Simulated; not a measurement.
# The cost of calculations on Mo24S47

The system is a supercell of composition Mo24S47 with a charge of +2 per cell. A run at the HSE06 level (71 atoms, 1×1×1 shifted k mesh) needed 29 s, on one NVIDIA H100 GPU and 4 threads of an AMD EPYC 7R13 (Zen 3). Every run below took under a minute.

Cell: 71 atoms, edges of 10.816, 10.816 and 12.080 Å, angles of 90°, 90° and 120°, 17.24 Å³ per atom. Single points with forces, computed with an electronic-structure code. Settings: a 1×1×1 shifted k mesh; no spin polarisation. Each run used one NVIDIA H100 GPU and 4 threads of an AMD EPYC 7R13 (Zen 3).

| Method | Basis | Gap (eV) | Largest force (eV/Å) | Wall time |
| --- | --- | --- | --- | --- |
| r²SCAN | PAW, 500 eV | 0.20 | 0.235 | 3.4 s |
| HSE06 | PAW, 420 eV | 0.50 | 0.591 | 29 s |

No cost ratio is given, since the runs differ in settings.

Times are wall-clock times, each measured once on a host shared with other jobs, which makes it rough. Other jobs may have used the GPU too. The times of the program are those of a development build of December 2026. Gaps lie between the cell's highest filled and lowest empty level on the k mesh. Results belong to these settings; their convergence is not shown here.
